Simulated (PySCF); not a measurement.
# C2H9NSi2 at 2 levels of theory: results, times and hardware

C2H9NSi2 (SMILES CC[N+](=[SiH])[SiH3]) has 14 atoms, and is taken here with a charge of +1 and with spin multiplicity 2. A run at the B3LYP-D3(BJ)/def2-TZVP level (221 basis functions) finished in 82 s in PySCF, on 1 thread of an Intel Xeon at 2.5 GHz. Every run below took under five minutes.

Neighbour distances include: Si–N 1.67 to 1.85 Å, C–N 1.47 Å, C–C 1.52 Å, Si–H 1.46 Å. Single points, run with PySCF 2.14.0 (with in-house routines). Settings: def2-TZVP (221 functions); unrestricted; density fitting. Each one ran with 1 thread of an Intel Xeon at 2.5 GHz.

| Method | Energy (hartree) | Wall time |
| --- | --- | --- |
| B3LYP-D3(BJ) | −715.20075 | 82 s |
| TPSSh | −715.18166 | 2.5 min |

No ratio is drawn from the two times, since the runs differ in settings.

Each time is the wall time of a single run on a host shared with other jobs, which makes it rough. Results belong to these settings; their convergence is not shown here.
